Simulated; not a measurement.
# GeSiH2O at 2 levels of theory: results, times and hardware

GeSiH2O has 5 atoms, and is taken here with a charge of +1 and with spin multiplicity 2. A run at the r²SCAN-D4/def2-SVP level (74 basis functions) finished in 15 s, on 1 thread of an Intel Xeon 6975P-C (Granite Rapids).

Neighbour distances: Ge–O 1.76 Å, Si–O 1.59 Å. No bond of normal length joins GeSiO, H and H, which come within 0.83 Å. Single points, computed with an electronic-structure code. Settings: unrestricted. Hardware for each run: 1 thread of an Intel Xeon 6975P-C (Granite Rapids).

| Method | Basis | Energy (hartree) | Wall time | Notes |
| --- | --- | --- | --- | --- |
| r²SCAN-D4 | def2-SVP (74 functions) | −2442.11844 | 15 s | no search from other starts |
| HF | STO-3G (34 functions) | −2412.13597 | 2.5 s |  |

No ratio is drawn from the two times, since the runs differ in settings.

The r²SCAN-D4/def2-SVP run was launched with `dft run input.yaml --threads 1 --pin off --max-ram 2610MiB --events-out events.jsonl --progress --plain --runs-dir runs`.

Times are wall-clock times, each measured once on a host shared with other jobs, which makes it rough. The times of the program are those of a development build of December 2026. Unless noted, its times include a search for a lower state from other starts. Results belong to these settings; their convergence is not shown here.
